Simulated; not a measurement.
# What r²SCAN and CCSD(T) cost for C4H6O2Si

C4H6O2Si (SMILES Oc1coc([SiH3])c1) has 13 atoms, and is taken here as neutral and with spin multiplicity 1. A run at the CCSD(T)/def2-SVP level (132 basis functions) took 25 s, on 2 threads of an Intel Xeon Platinum 8375C (Ice Lake). Every run below took under a minute.

Neighbour distances include: Si–C 1.87 Å, C–O 1.36 to 1.37 Å, C–C 1.38 to 1.43 Å, Si–H 1.50 Å. Single points, run with an electronic-structure code. Each run used 2 threads of an Intel Xeon Platinum 8375C (Ice Lake).

| Method | Basis | Energy (hartree) | Correlation energy (hartree) | Wall time | Notes |
| --- | --- | --- | --- | --- | --- |
| MP2 | def2-TZVPP (312 functions) | −594.93123 | −1.22590 | 13 s | 11 frozen orbitals |
| CCSD(T) | def2-SVP (132 functions) | −594.32084 | −1.07152 | 25 s | 11 frozen orbitals |

No cost ratio is given, since the runs differ in settings.

Another geometry was used too. Neighbour distances include: Si–C 1.87 Å, C–O 1.35 to 1.36 Å, C–C 1.37 to 1.42 Å, Si–H 1.46 Å. Single point, computed with an electronic-structure code. Settings: def2-SVP (132 functions); no search from other starts. r²SCAN-D4 took 3.3 s on 2 threads of an Intel Xeon Platinum 8375C (Ice Lake). Result: energy −595.42511 hartree, HOMO–LUMO gap 4.55 eV.

The CCSD(T)/def2-SVP run was launched with `dft run input.yaml --threads 2 --pin off --max-ram 5220MiB --events-out events.jsonl --progress --plain --runs-dir runs`.

Each time is the wall time of a single run on a host shared with other jobs, which makes it rough. The times of the program are those of a development build of December 2026. Unless noted, its times include a search for a lower state from other starts. The results hold for the settings shown, and need not be converged.
